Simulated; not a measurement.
# The cost of calculations on HfSi3O2

The system is a crystal of composition HfSi3O2. A run at the r²SCAN level (12 atoms, 8×8×4 k mesh) needed 2.7 min, on 1 thread of an Intel Xeon 6975P-C (Granite Rapids). Every run below took under five minutes.

Cell: 12 atoms, space group C2/m, edges of 3.721, 3.721 and 12.428 Å, angles of 94.4°, 94.4° and 89°, 14.26 Å³ per atom. Single points with forces, stress, bands on a path, DOS and populations, run with an electronic-structure code. Settings: an 8×8×4 k mesh; no spin polarisation. Hardware for each run: 1 thread of an Intel Xeon 6975P-C (Granite Rapids).
- PBE (plane waves to 420 eV with PAW; also fields on a grid): 2.0 min; no gap, pressure 0.0 GPa, largest force 0.006 eV/Å
- r²SCAN (plane waves to 500 eV with PAW): 2.7 min; no gap, pressure −2.9 GPa, largest force 0.307 eV/Å

No cost ratio is given, since the runs differ in settings.

The r²SCAN run was launched with `dft run input.yaml --threads 1 --pin off --max-ram 2560MiB --backend cpu --events-out ev --progress --plain --runs-dir out`.

Times are wall-clock times, each measured once on a host shared with other jobs, which makes it rough. The times of the program are those of a development build of December 2026. The results hold for the settings shown, and need not be converged.
